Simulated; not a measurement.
# How long does r²SCAN take for C3H5Ge?

C3H5Ge (SMILES C=C=[CH][GeH2-]) has 9 atoms, and is taken here with a charge of −1 and with spin multiplicity 1. A run at the r²SCAN-D4/def2-SVPD level (138 basis functions) took 4.2 s, on 2 threads of an Intel Xeon at 2.5 GHz (Skylake/Cascade Lake).

Neighbour distances: Ge–C 2.07 Å, C–C 1.28 to 1.31 Å, Ge–H 1.67 to 1.71 Å, C–H 1.08 Å. Single points, computed with an electronic-structure code. Each run used 2 threads of an Intel Xeon at 2.5 GHz (Skylake/Cascade Lake).

| Method | Basis | Energy (hartree) | Wall time | Notes |
| --- | --- | --- | --- | --- |
| r²SCAN-D4 | def2-SVPD (138 functions) | −2193.85465 | 4.2 s | no search from other starts |
| HF | STO-3G (38 functions) | −2166.59234 | 0.55 s |  |

No ratio is drawn from the two times, since the runs differ in settings.

The r²SCAN-D4/def2-SVPD run was launched with `dft run input.yaml --threads 2 --pin off --max-ram 4350MiB --events-out events.jsonl --progress --plain --runs-dir runs`.

Each time is the wall time of a single run on a host shared with other jobs, which makes it rough. The program was a development build of December 2026, and later builds may differ in speed. Unless noted, its times include a search for a lower state from other starts. The results hold for the settings shown, and need not be converged.
